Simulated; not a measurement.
# What PBE and r²SCAN cost for Ir2Bi

The system is a crystal of composition Ir2Bi. A run at the r²SCAN level (6 atoms, 8×8×8 k mesh) needed 12 s, on 1 thread of an Intel Xeon 6975P-C (Granite Rapids). Every run below took under a minute.

Cell: 6 atoms, space group Fd-3m, edges of 5.432 Å, angles of 60°, 18.89 Å³ per atom. Single points with forces and stress, computed with an electronic-structure code. Settings: an 8×8×8 k mesh; no spin polarisation. Hardware for each run: 1 thread of an Intel Xeon 6975P-C (Granite Rapids).

| Method | Basis | Gap (eV) | Pressure (GPa) | Wall time | Notes |
| --- | --- | --- | --- | --- | --- |
| PBE | PAW, 420 eV | none | 0.0 | 41 s | also bands on a path, DOS, Bader charges, populations and fields on a grid |
| r²SCAN | PAW, 500 eV | none | −4.2 | 12 s |  |

No cost ratio is given, since the runs differ in settings.

The r²SCAN run was launched with `dft run input.yaml --threads 1 --pin off --max-ram 2560MiB --backend cpu --events-out ev --progress --plain --runs-dir out`.

Each time is the wall time of a single run on a shared host, where other jobs can slow it. The times of the program are those of a development build of December 2026. The results hold for the settings shown, and need not be converged.
